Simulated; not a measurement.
# The cost of calculations on LiSi63C63

The system is a supercell of composition LiSi63C63 with a charge of −2 per cell. A run at the HSE06 level (127 atoms, 1×1×1 shifted k mesh) took 68 s, on one NVIDIA H100 GPU and 4 threads of an AMD EPYC 7R13 (Zen 3), building on an earlier run.

Cell: 127 atoms, edges of 12.388 Å, angles of 60°, 10.58 Å³ per atom. Single points with forces, computed with an electronic-structure code. Settings: spin-polarised; total moment held. Hardware for each run: one NVIDIA H100 GPU and 4 threads of an AMD EPYC 7R13 (Zen 3).

| Method | Basis | k mesh | Gap (eV) | Largest force (eV/Å) | Net moment (μB) | Wall time | Notes |
| --- | --- | --- | --- | --- | --- | --- | --- |
| PBE | PAW (an earlier set), 420 eV | 2×2×2 shifted | none | 0.277 | 1.00 | 26 s | started from an earlier run; also populations, field gradients and analysis of states |
| r²SCAN | PAW (an earlier set), 500 eV | 2×2×2 shifted | none | 0.406 | 1.00 | 14 s |  |
| HSE06 | PAW (an earlier set), 420 eV | 1×1×1 shifted | – | 0.245 | – | 68 s | started from an earlier run; also populations, field gradients and analysis of states |

No ratio to PBE is drawn for r²SCAN or HSE06, since the runs differ in settings. At one k point in this cell, the results of HSE06 may be off.

Each time is the wall time of a single run on a host shared with other jobs, which makes it rough. Other jobs may have used the GPU too. The program was a development build of December 2026, and later builds may differ in speed. With spin, its times can include a search for a lower state. The results hold for the settings shown, and need not be converged.
